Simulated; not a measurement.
# Timings for MoH2O4: PBE and r²SCAN

The system is a periodic cell of composition MoH2O4. A run at the r²SCAN level (14 atoms, 7×4×4 k mesh) finished in 65 s, on 1 thread of an Intel Xeon 6975P-C (Granite Rapids). Every run below took under five minutes.

Cell: 14 atoms, space group P1, edges of 3.773, 6.749 and 7.645 Å, angles of 64.4°, 77.9° and 75.7°, 12.07 Å³ per atom. Single points with forces, stress, populations and field gradients, computed with an electronic-structure code. Settings: a 7×4×4 k mesh; no spin polarisation. Each one ran with 1 thread of an Intel Xeon 6975P-C (Granite Rapids).

| Method | Basis | Gap (eV) | Pressure (GPa) | Largest force (eV/Å) | Wall time | Notes |
| --- | --- | --- | --- | --- | --- | --- |
| PBE | PAW, 420 eV | 2.99 | −3.8 | 1.156 | 36 s | also fields on a grid |
| r²SCAN | PAW, 500 eV | 3.32 | −7.9 | 1.769 | 65 s |  |

No cost ratio is given, since the runs differ in settings. The forces show that the atoms are well away from equilibrium.

The r²SCAN run was launched with `dft run input.yaml --threads 1 --pin off --max-ram 2560MiB --backend cpu --events-out ev --progress --plain --runs-dir out`.

Each time is the wall time of a single run on a host shared with other jobs, which makes it rough. The times of the program are those of a development build of December 2026. Gaps are read on the k mesh, which can miss the band edges. Results belong to these settings; their convergence is not shown here.
